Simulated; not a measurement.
# K2PtH6 at 2 levels of theory: results, times and hardware

The system is a crystal of composition K2PtH6. A relaxation of cell and atoms at the r²SCAN+rVV10 level (9 atoms, 8×6×6 k mesh) needed 3.3 min, on 4 threads of an Arm Neoverse V1. Every run below took under five minutes.

Starting cell: 9 atoms, space group Amm2, edges of 3.372, 9.023 and 9.023 Å, angles of 25°, 90° and 90°, 12.89 Å³ per atom. Relaxation of cell and atoms, run with an electronic-structure code. Settings: plane waves to 500 eV with PAW; an 8×6×6 k mesh; no spin polarisation. r²SCAN+rVV10 took 3.3 min on 4 threads of an Arm Neoverse V1. Result: relaxed volume 13.44 Å³/atom, gap 1.64 eV.

Starting cell: 9 atoms, space group Amm2, edges of 3.698, 10.045 and 10.045 Å, angles of 21°, 90° and 90°, 14.87 Å³ per atom. Relaxation of cell and atoms, run with an electronic-structure code. Settings: plane waves to 420 eV with PAW; a 6×6×6 k mesh; no spin polarisation. PBEsol took 1.8 min on 4 threads of an Arm Neoverse V2. Result: relaxed volume 12.89 Å³/atom, no gap.

The r²SCAN+rVV10 run was launched with `dft run input.yaml --threads 4 --pin off --max-ram 4608MiB --backend cpu --events-out ev --progress --plain --runs-dir out`.

Times are wall-clock times, each measured once on a host shared with other jobs, which makes it rough. The program was a development build of December 2026, and later builds may differ in speed. Gaps are read on the k mesh, which can miss the band edges. Results belong to these settings; their convergence is not shown here.
